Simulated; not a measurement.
How long does PBE0 take for Cd13H30Te13?

Cd13H30Te13 has 56 atoms, and is taken here with a charge of +1 and with spin multiplicity 2. A run at the PBE0-D4/def2-TZVP level (1350 basis functions) took 92 s, on one NVIDIA H100 GPU and 11 threads of an AMD EPYC 7R13 (Zen 3).

Neighbour distances: Cd–Te 2.81 to 3.52 Å, Cd–Cd 3.34 Å, Te–H 1.68 to 1.70 Å, Cd–H 1.68 to 2.08 Å. Single points, run with an electronic-structure code. Settings: def2-TZVP (1350 functions); unrestricted; no search from other starts; density fitting; core potential. Hardware for each run: one NVIDIA H100 GPU and 11 threads of an AMD EPYC 7R13 (Zen 3).

Method   Energy (hartree)  Wall time  Notes
LDA      −5674.43347       19 s       started from an earlier run
PBE-D4   −5683.43996       24 s       started from an earlier run
PBE0-D4  −5683.55444       92 s

No ratio to PBE-D4 is drawn for PBE0-D4, since the runs differ in settings.

The PBE0-D4 run was launched with:
    dft run in.yaml --threads 11 --pin off --events-out ev --progress --plain --max-ram 110592MiB --backend cuda --devices 0, --max-vram 75GiB

Each time is the wall time of a single run on a shared host, where other jobs can slow it. The times of the program are those of a development build of December 2026. Results belong to these settings; their convergence is not shown here.
